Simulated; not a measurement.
# Timings for MnNiGe: PBE and r²SCAN

The system is a periodic cell of composition MnNiGe. A run at the r²SCAN level (12 atoms, 6×10×6 k mesh) finished in 25 min, on 4 threads of an Intel Xeon at 2.7 GHz.

Cell: 12 atoms, edges of 5.991, 3.710 and 7.135 Å, angles of 90°, 90.2° and 90°, 13.21 Å³ per atom. Single points with forces, stress, bands on a path, DOS and populations, run with an electronic-structure code. Settings: a 6×10×6 k mesh; spin-polarised. Hardware for each run: 4 threads of an Intel Xeon at 2.7 GHz.

| Method | Basis | Gap (eV) | Pressure (GPa) | Largest force (eV/Å) | Net moment (μB) | Wall time | Notes |
| --- | --- | --- | --- | --- | --- | --- | --- |
| PBE | PAW, 420 eV | none | 0.0 | 0.002 | 6.47 | 6.5 min | started from an earlier run |
| r²SCAN | PAW, 500 eV | none | −0.7 | 0.238 | 13.39 | 25 min | also fields on a grid |

No cost ratio is given, since the runs differ in settings.

The r²SCAN run was launched with `dft run input.yaml --threads 4 --pin off --max-ram 8192MiB --backend cpu --events-out ev --progress --plain --runs-dir out`.

Times are wall-clock times, each measured once on a host shared with other jobs, which makes it rough. The program was a development build of December 2026, and later builds may differ in speed. With spin, its times can include a search for a lower state. Some runs may not have reached the lowest state. The results hold for the settings shown, and need not be converged.
